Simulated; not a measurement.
# MoB63N64 at 2 levels of theory: results, times and hardware

The system is a supercell of composition MoB63N64 with a charge of −1 per cell. A run at the HSE06 level (128 atoms, 1×1×1 shifted k mesh) needed 17 s, on one NVIDIA GB200 GPU and 8 threads of an Arm Neoverse V2. Every run below took under a minute.

Cell: 128 atoms, edges of 10.199 Å, angles of 60°, 5.86 Å³ per atom. Single point with forces, populations and analysis of states, computed with an electronic-structure code. Settings: plane waves to 420 eV with PAW; a 1×1×1 shifted k mesh; no spin polarisation; symmetry off. HSE06 took 17 s on one NVIDIA GB200 GPU and 8 threads of an Arm Neoverse V2. Result: gap 1.51 eV, largest force 0.476 eV/Å.

Starting cell: 128 atoms, edges of 10.199 Å, angles of 60°, 5.86 Å³ per atom. Its atoms' positions may differ from those above. Relaxation of the atoms, run with an electronic-structure code. Further output: populations. Settings: plane waves to 420 eV with PAW; a 1×1×1 shifted k mesh; no spin polarisation; symmetry off. PBEsol took 8.7 s on one NVIDIA GB200 GPU and 8 threads of an Arm Neoverse V2. Result: gap 0.49 eV.

The HSE06 run was launched with `dft run in.yaml --threads 8 --pin off --max-ram 118750MiB --runs-dir r --events-out ev --progress --plain --backend cuda --devices 0, --max-vram 170GiB`.

Times are wall-clock times, each measured once on a host shared with other jobs, which makes it rough. Other jobs may have used the GPU too. The program was a development build of December 2026, and later builds may differ in speed. Gaps lie between the cell's highest filled and lowest empty level on the k mesh. The 1×1×1 mesh is coarse, and a denser one would cost more. Results belong to these settings; their convergence is not shown here.
